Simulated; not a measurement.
Timings for C2H3ClF2O: wPBEh and ωB97M-V

C2H3ClF2O has 9 atoms, and is taken here with a charge of +1 and with spin multiplicity 2. A run at the ωB97M-V/pcseg-2 level (226 basis functions) needed 74 s, on 4 threads of an Arm Neoverse V1. Every run below took under five minutes.

Neighbour distances: C–Cl 1.76 Å, C–F 1.35 Å, C–O 1.34 to 1.43 Å, C–H 1.09 Å. Single point with forces, computed with an electronic-structure code. Settings: pcseg-2 (226 functions); unrestricted. ωB97M-V took 74 s on 4 threads of an Arm Neoverse V1. Result: energy −812.72556 hartree.

Another geometry was used too. Neighbour distances: C–Cl 1.64 Å, C–F 1.35 to 1.40 Å, C–O 1.18 to 1.51 Å, C–H 0.88 to 1.24 Å. The geometry need not be a minimum. Single point, run with an electronic-structure code. Settings: 6-31++G** (130 functions); unrestricted. wPBEh took 12 s on 4 threads of an Arm Neoverse V1. Result: energy −812.06367 hartree.

The ωB97M-V/pcseg-2 run was launched with:
    dft run in.yaml --threads 4 --pin off --events-out ev --progress --plain --max-ram 10444MiB

Each time is the wall time of a single run on a shared host, where other jobs can slow it. The times of the program are those of a development build of December 2026. Unless noted, its times include a search for a lower state from other starts. Results belong to these settings; their convergence is not shown here.
